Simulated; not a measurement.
What PBE and CCSD(T) cost for CH7BClNSi

CH7BClNSi (SMILES N[SiH2]CBCl) has 12 atoms, and is taken here as neutral and with spin multiplicity 1. A run at the CCSD(T)/def2-TZVPP level (275 basis functions) took 99 s, on 4 threads of an Intel Xeon Platinum 8488C (Sapphire Rapids). Every run below took under five minutes.

Neighbour distances include: B–Cl 1.76 Å, Si–N 1.72 Å, Si–C 1.89 Å, B–C 1.53 Å. Single points, run with an electronic-structure code. Hardware for each run: 4 threads of an Intel Xeon Platinum 8488C (Sapphire Rapids).

Method     Basis                       Energy (hartree)  Correlation energy (hartree)  HOMO–LUMO gap (eV)  Dipole (D)  Wall time  Notes
PBE-D4     def2-TZVPP (275 functions)  −871.25598        –                             3.97                1.74        2.0 s      also forces
r²SCAN-D4  def2-TZVPP (275 functions)  −871.63248        –                             4.59                1.80        3.2 s      also forces
PBE0-D4    def2-TZVPP (275 functions)  −871.34331        –                             6.30                –           2.6 s
ωB97M-V    def2-TZVPP (275 functions)  −871.65416        –                             10.58               1.74        8.0 s      also forces
ωB97X-V    def2-TZVPP (275 functions)  −871.61444        –                             10.91               –           6.0 s
B2PLYP     def2-TZVPP (275 functions)  −871.39999        –                             –                   –           4.5 s      13 frozen orbitals
MP2        def2-QZVPP (521 functions)  −870.55747        −0.86581                      –                   –           19 s       13 frozen orbitals
CCSD(T)    def2-TZVPP (275 functions)  −870.56095        −0.89701                      –                   –           99 s       13 frozen orbitals

On like hardware and at like settings, r²SCAN-D4/def2-TZVPP took about 1.6 times as long as PBE-D4/def2-TZVPP, and ωB97M-V/def2-TZVPP about 3.9 times. No ratio to PBE-D4/def2-TZVPP is drawn for the other higher levels, since the runs differ in settings.

The CCSD(T)/def2-TZVPP run was launched with:
    dft run in.yaml --threads 4 --pin off --events-out ev --progress --plain --max-ram 10444MiB

Times are wall-clock times, each measured once on a host shared with other jobs, which makes it rough. The program was a development build of December 2026, and later builds may differ in speed. Unless noted, its times include a search for a lower state from other starts. The results hold for the settings shown, and need not be converged.
